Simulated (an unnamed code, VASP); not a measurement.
# What r²SCAN cost for BBiTe4

The system is a crystal of composition BBiTe4. A relaxation of cell and atoms at the r²SCAN level (6 atoms, 8×8×8 k mesh) took 30 min in the unnamed code, on 1 thread of an Arm Neoverse V1.

Starting cell: 6 atoms, space group I-4, edges of 6.820 Å, angles of 121.9°, 121.9° and 86.7°, 36.23 Å³ per atom. Relaxation of cell and atoms, run with the unnamed code. Further output: fields on a grid. Settings: plane waves to 500 eV with PAW; an 8×8×8 k mesh; no spin polarisation. r²SCAN took 30 min on 1 thread of an Arm Neoverse V1. Result: relaxed volume 35.42 Å³/atom, no gap.

Another cell: 6 atoms, space group I-4, edges of 6.374 Å, angles of 121.3°, 121.3° and 87.8°, 29.91 Å³ per atom. Single point with forces and stress, computed with VASP 6.6.1. Settings: plane waves to 500 eV with PAW (B, Bi_d, Te); an 8×8×8 k mesh; no spin polarisation; LDA. Result: no gap, pressure 0.2 GPa, largest force 0.049 eV/Å.

The r²SCAN run was launched with `dft run input.yaml --threads 1 --pin off --max-ram 2560MiB --backend cpu --events-out ev --progress --plain --runs-dir out`.

Each time is the wall time of a single run on a host shared with other jobs, which makes it rough. The times of the unnamed code are those of a development build of December 2026. The results hold for the settings shown, and need not be converged.
